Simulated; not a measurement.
# K2PtH6: results and run times by method

The system is a crystal of composition K2PtH6. A run at the r²SCAN level (9 atoms, 8×8×8 k mesh) needed 1.8 min, on 2 threads of an Intel Xeon at 2.5 GHz (Skylake/Cascade Lake). Every run below took under five minutes.

Cell: 9 atoms, space group Fm-3m, edges of 5.742 Å, angles of 60°, 14.87 Å³ per atom. Single points with forces and stress, run with an electronic-structure code. Settings: no spin polarisation.

| Method | Basis | k mesh | Gap (eV) | Pressure (GPa) | Largest force (eV/Å) | Wall time | Hardware | Notes |
| --- | --- | --- | --- | --- | --- | --- | --- | --- |
| PBE | PAW, 420 eV | 4×4×4 | 4.04 | 1.3 | 0.156 | 2.3 s | 1 thread, Intel Xeon Platinum 8175M (Skylake) |  |
| PBEsol | PAW, 420 eV | 8×8×8 | 3.90 | −0.1 | 0.072 | 94 s | 2 threads, Intel Xeon at 2.5 GHz (Skylake/Cascade Lake) | also Bader charges and fields on a grid |
| r²SCAN | PAW, 500 eV | 8×8×8 | 4.36 | −0.1 | 0.019 | 1.8 min | 2 threads, Intel Xeon at 2.5 GHz (Skylake/Cascade Lake) | also Bader charges and fields on a grid |

No ratio to PBE is drawn for r²SCAN, since the runs differ in hardware and settings.

Starting cell: 9 atoms, space group Fm-3m, edges of 5.706 Å, angles of 60°, 14.60 Å³ per atom. Relaxation of cell and atoms, computed with an electronic-structure code. Further output: fields on a grid. Settings: plane waves to 500 eV with PAW; a 6×6×6 k mesh; no spin polarisation. r²SCAN+rVV10 took 17 s on 4 threads of an Arm Neoverse V1. Result: relaxed volume 14.39 Å³/atom, gap 4.25 eV.

The r²SCAN run was launched with `dft run input.yaml --threads 2 --pin off --max-ram 4096MiB --backend cpu --events-out ev --progress --plain --runs-dir out`.

Each time is the wall time of a single run on a shared host, where other jobs can slow it. The times of the program are those of a development build of December 2026. Gaps are read on the k mesh, which can miss the band edges. The results hold for the settings shown, and need not be converged.
